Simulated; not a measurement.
# What PBE and PBE0 cost for Ti4S5

Ti4S5 has 9 atoms, and is taken here with a charge of −1 and with spin multiplicity 2. A run at the PBE0-D4/def2-SVP level (214 basis functions) finished in 71 s, on 4 threads of an AMD EPYC 7B13 (Zen 3), building on an earlier run. Every run below took under five minutes.

Neighbour distances: Ti–Ti 2.59 to 3.05 Å, Ti–S 2.26 to 2.35 Å. Single points, run with an electronic-structure code. Settings: def2-SVP (214 functions); unrestricted; no search from other starts; started from an earlier run. Each one ran with 4 threads of an AMD EPYC 7B13 (Zen 3).

| Method | Energy (hartree) | Wall time | Notes |
| --- | --- | --- | --- |
| PBE-D4 | −5386.62793 | 16 s | also forces |
| r²SCAN-D4 | −5388.10477 | 94 s |  |
| PBE0-D4 | −5386.78412 | 71 s |  |

No ratio to PBE-D4 is drawn for r²SCAN-D4 or PBE0-D4, since the runs differ in settings. ⟨S²⟩ of the unrestricted determinant reaches 1.79, against 0.75 for a pure spin state.

The PBE0-D4 run was launched with `dft run in.yaml --threads 4 --pin off --events-out ev --progress --plain --max-ram 6963MiB`.

Times are wall-clock times, each measured once on a host shared with other jobs, which makes it rough. The program was a development build of December 2026, and later builds may differ in speed. Results belong to these settings; their convergence is not shown here.
